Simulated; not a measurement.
# What PBE and HSE06 cost for LaYN2

The system is a crystal of composition LaYN2. A run at the HSE06 level (8 atoms, 4×2×4 k mesh) needed 2.4 min, on 4 threads of an Arm Neoverse V1. Every run below took under five minutes.

Cell: 8 atoms, space group Pmc2_1, edges of 4.057, 7.187 and 5.347 Å, angles of 90°, 19.49 Å³ per atom. Single points with forces, stress and bands on a path, computed with an electronic-structure code. Settings: no spin polarisation. Each one ran with 4 threads of an Arm Neoverse V1.
- PBE (plane waves to 420 eV with PAW; 6×4×6 mesh): 21 s; gap 1.58 eV, pressure 0.6 GPa, largest force 0.045 eV/Å
- r²SCAN (plane waves to 500 eV with PAW; 6×4×6 mesh): 23 s; gap 1.92 eV, pressure 0.0 GPa, largest force 0.005 eV/Å
- HSE06 (plane waves to 420 eV with PAW; 4×2×4 mesh): 2.4 min; gap 2.59 eV, pressure −1.1 GPa, largest force 0.073 eV/Å
- PBE0 (plane waves to 420 eV with PAW; 4×2×4 mesh): 2.8 min; gap 3.28 eV, pressure −1.0 GPa, largest force 0.070 eV/Å

No ratio to PBE is drawn for r²SCAN, HSE06 or PBE0, since the runs differ in settings.

Starting cell: 8 atoms, space group Pmc2_1, edges of 4.033, 7.076 and 5.540 Å, angles of 90°, 19.76 Å³ per atom. Relaxation of cell and atoms, computed with an electronic-structure code. Settings: plane waves to 500 eV with PAW; a 6×4×4 k mesh; no spin polarisation. r²SCAN took 2.0 min on 4 threads of an Arm Neoverse V1. Result: relaxed volume 19.49 Å³/atom, gap 1.92 eV.

The HSE06 run was launched with `dft run input.yaml --threads 4 --pin off --max-ram 6451MiB --backend cpu --events-out ev --progress --plain --runs-dir out`.

Times are wall-clock times, each measured once on a host shared with other jobs, which makes it rough. The program was a development build of December 2026, and later builds may differ in speed. Gaps are read on the k mesh, which can miss the band edges. Results belong to these settings; their convergence is not shown here.
